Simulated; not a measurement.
# CH3NO2Si: results and run times by method

CH3NO2Si (SMILES OC1=N[SiH]1O) has 8 atoms, and is taken here as neutral and with spin multiplicity 1. A run at the CCSD(T)/def2-TZVPP level (208 basis functions) took 86 s, on 2 threads of an Arm Neoverse V2.

Neighbour distances include: Si–O 1.63 Å, Si–N 1.75 Å, Si–C 1.76 Å, C–O 1.32 Å. Single points, run with an electronic-structure code. Hardware for each run: 2 threads of an Arm Neoverse V2.

| Method | Basis | Energy (hartree) | Correlation energy (hartree) | HOMO–LUMO gap (eV) | Dipole (D) | Wall time | Notes |
| --- | --- | --- | --- | --- | --- | --- | --- |
| BLYP-D4 | def2-TZVPP (208 functions) | −534.69747 | – | 4.54 | – | 2.0 s |  |
| revPBE-D4 | def2-TZVPP (208 functions) | −534.61629 | – | 4.54 | – | 2.2 s |  |
| B97M-V | def2-TZVPP (208 functions) | −534.60513 | – | 5.14 | – | 9.0 s |  |
| r²SCAN-D4 | def2-TZVPP (208 functions) | −534.58504 | – | 4.98 | 1.14 | 5.0 s | also forces |
| HSE06-D4 | def2-TZVPP (208 functions) | −534.32961 | – | 6.09 | – | 3.0 s |  |
| PBE0-D4 | def2-TZVPP (208 functions) | −534.34747 | – | 6.88 | – | 2.8 s |  |
| r²SCAN0-D4 | def2-TZVPP (208 functions) | −534.54168 | – | 7.19 | – | 4.5 s |  |
| PBE-QIDH | def2-TZVPP (208 functions) | −534.22105 | – | – | – | 5.5 s | 9 frozen orbitals |
| MP2 | def2-QZVPP (388 functions) | −533.88134 | −1.00856 | – | – | 17 s | 9 frozen orbitals |
| RPA@PBE | def2-TZVPP (208 functions) | −534.24113 | −1.45296 | – | – | 4.5 s | 9 frozen orbitals |
| CCSD(T) | def2-TZVPP (208 functions) | −533.84292 | −0.99087 | – | – | 86 s | 9 frozen orbitals |

At the same numerical settings on the same kind of machine, PBE-QIDH/def2-TZVPP took about 2.8 times as long as BLYP-D4/def2-TZVPP, RPA@PBE/def2-TZVPP about 2.2 times and CCSD(T)/def2-TZVPP about 43 times. No ratio to BLYP-D4/def2-TZVPP is drawn for r²SCAN-D4/def2-TZVPP or MP2/def2-QZVPP, since the runs differ in settings.

The CCSD(T)/def2-TZVPP run was launched with `dft run in.yaml --threads 2 --pin off --events-out ev --progress --plain --max-ram 4352MiB`.

Times are wall-clock times, each measured once on a shared host, where other jobs can slow it. The program was a development build of December 2026, and later builds may differ in speed. Unless noted, its times include a search for a lower state from other starts. Results belong to these settings; their convergence is not shown here.
